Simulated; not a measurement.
The cost of calculations on CuAl

The system is a crystal of composition CuAl. A relaxation of cell and atoms at the r²SCAN level (2 atoms, 6×6×6 k mesh) took 22 s, on 1 thread of an Arm Neoverse V2. Every run below took under five minutes.

Starting cell: 2 atoms, space group P4/mmm, edges of 2.772, 2.772 and 3.634 Å, angles of 90°, 13.97 Å³ per atom. Relaxations of cell and atoms, run with an electronic-structure code. Settings: no spin polarisation. Each run used 1 thread of an Arm Neoverse V2.

Method  Basis        k mesh    Relaxed volume (Å³/atom)  Gap (eV)  Wall time
PBE     PAW, 420 eV  20×20×16  13.51                     none      1.9 min
r²SCAN  PAW, 500 eV  6×6×6     13.00                     none      22 s

No ratio is drawn from the two times, since the runs differ in settings.

The r²SCAN run was launched with:
    dft run input.yaml --threads 1 --pin off --max-ram 2560MiB --backend cpu --events-out ev --progress --plain --runs-dir out

Each time is the wall time of a single run on a host shared with other jobs, which makes it rough. The times of the program are those of a development build of December 2026. Results belong to these settings; their convergence is not shown here.
